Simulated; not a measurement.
# How long does r²SCAN take for C2H3Ge?

C2H3Ge (SMILES [CH]1=[CH][Ge-2]1.[H+]) has 6 atoms, and is taken here with a charge of −1 and with spin multiplicity 1. A run at the r²SCAN-D4/def2-SVPD level (102 basis functions) finished in 4.5 s, on 1 thread of an AMD EPYC (Zen 3). Every run below took under ten seconds.

Neighbour distances: Ge–C 1.97 Å, C–C 1.33 Å, C–H 1.10 Å. No bond of normal length joins C2H2Ge and H, which come within 2.07 Å. Single points, run with an electronic-structure code. Each one ran with 1 thread of an AMD EPYC (Zen 3).

| Method | Basis | Energy (hartree) | Wall time | Notes |
| --- | --- | --- | --- | --- |
| r²SCAN-D4 | def2-SVPD (102 functions) | −2154.56273 | 4.5 s | no search from other starts |
| HF | STO-3G (31 functions) | −2127.96637 | 0.47 s |  |

No ratio is drawn from the two times, since the runs differ in settings.

The r²SCAN-D4/def2-SVPD run was launched with `dft run input.yaml --threads 1 --pin off --max-ram 2610MiB --events-out events.jsonl --progress --plain --runs-dir runs`.

Each time is the wall time of a single run on a shared host, where other jobs can slow it. The program was a development build of December 2026, and later builds may differ in speed. Unless noted, its times include a search for a lower state from other starts. Results belong to these settings; their convergence is not shown here.
